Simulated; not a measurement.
# How long does PBE0 take for Si4O8?

Si4O8 has 12 atoms, and is taken here as neutral and with spin multiplicity 3, which need not be its ground state. A run at the PBE0-D4/def2-TZVP level (396 basis functions) needed 72 s, on 4 threads of an Arm Neoverse V1.

Neighbour distances: Si–Si 2.39 Å, Si–O 1.53 to 1.71 Å. Single points, computed with an electronic-structure code. Settings: def2-TZVP (396 functions); unrestricted; no search from other starts. Hardware for each run: 4 threads of an Arm Neoverse V1.

| Method | Energy (hartree) | Wall time | Notes |
| --- | --- | --- | --- |
| PBE-D4 | −1759.25841 | 30 s | started from an earlier run |
| r²SCAN-D4 | −1760.05820 | 64 s | started from an earlier run |
| PBE0-D4 | −1759.29687 | 72 s |  |

No ratio to PBE-D4 is drawn for r²SCAN-D4 or PBE0-D4, because of different settings or a start from an earlier run.

The PBE0-D4 run was launched with `dft run in.yaml --threads 4 --pin off --events-out ev --progress --plain --max-ram 6963MiB`.

Each time is the wall time of a single run on a shared host, where other jobs can slow it. The program was a development build of December 2026, and later builds may differ in speed. Results belong to these settings; their convergence is not shown here.
